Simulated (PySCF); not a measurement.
# What PBE and CCSD(T) cost for SnHCl

SnHCl has 3 atoms, and is taken here as neutral and with spin multiplicity 1. A run at the CCSD(T)/def2-QZVPP level (182 basis functions) finished in 5.8 min in PySCF, on 1 thread of an Intel Xeon at 2.3 GHz. Every run below took under ten minutes.

Neighbour distances: Sn–Cl 2.37 Å, Sn–H 1.78 Å. Single points, run with PySCF 2.14.0. Settings: density fitting; core potential. Each run used 1 thread of an Intel Xeon at 2.3 GHz.

| Method | Basis | Energy (hartree) | Correlation energy (hartree) | HOMO–LUMO gap (eV) | Dipole (D) | Wall time | Notes |
| --- | --- | --- | --- | --- | --- | --- | --- |
| PBE-D4 | def2-TZVPP (106 functions) | −674.96062 | – | 2.20 | 2.53 | 5.4 s |  |
| SVWN5 | def2-TZVPP (106 functions) | −673.32647 | – | 2.06 | 2.50 | 3.9 s |  |
| r²SCAN-D4 | def2-TZVPP (106 functions) | −675.19738 | – | 2.57 | 2.62 | 7.5 s |  |
| B3LYP-D4 | def2-TZVPP (106 functions) | −675.24623 | – | 3.55 | 2.74 | 3.9 s |  |
| PBE0-D4 | def2-TZVPP (106 functions) | −675.00334 | – | 3.96 | 2.72 | 3.6 s |  |
| ωB97M-V | def2-TZVPP (106 functions) | −675.07499 | – | 7.81 | 2.79 | 18 s |  |
| B2PLYP | def2-TZVPP (106 functions) | −674.81041 | – | – | – | 4.2 s | 9 frozen orbitals |
| CCSD(T) | def2-TZVPP (106 functions) | −674.01273 | −0.52827 | – | – | 80 s | 9 frozen orbitals |
| CCSD(T) | def2-QZVPP (182 functions) | −674.23645 | −0.73720 | – | – | 5.8 min | 9 frozen orbitals |

On like hardware and at like settings, ωB97M-V/def2-TZVPP took about 3.3 times as long as PBE-D4/def2-TZVPP, B2PLYP/def2-TZVPP about 0.78 times and CCSD(T)/def2-TZVPP about 15 times. A ratio under one can come from fewer iterations or a quieter host. No ratio to PBE-D4/def2-TZVPP is drawn for CCSD(T)/def2-QZVPP, since the runs differ in settings.

The CCSD(T)/def2-QZVPP run was launched with `python input.py`.

Times are wall-clock times, each measured once on a host shared with other jobs, which makes it rough. The results hold for the settings shown, and need not be converged.
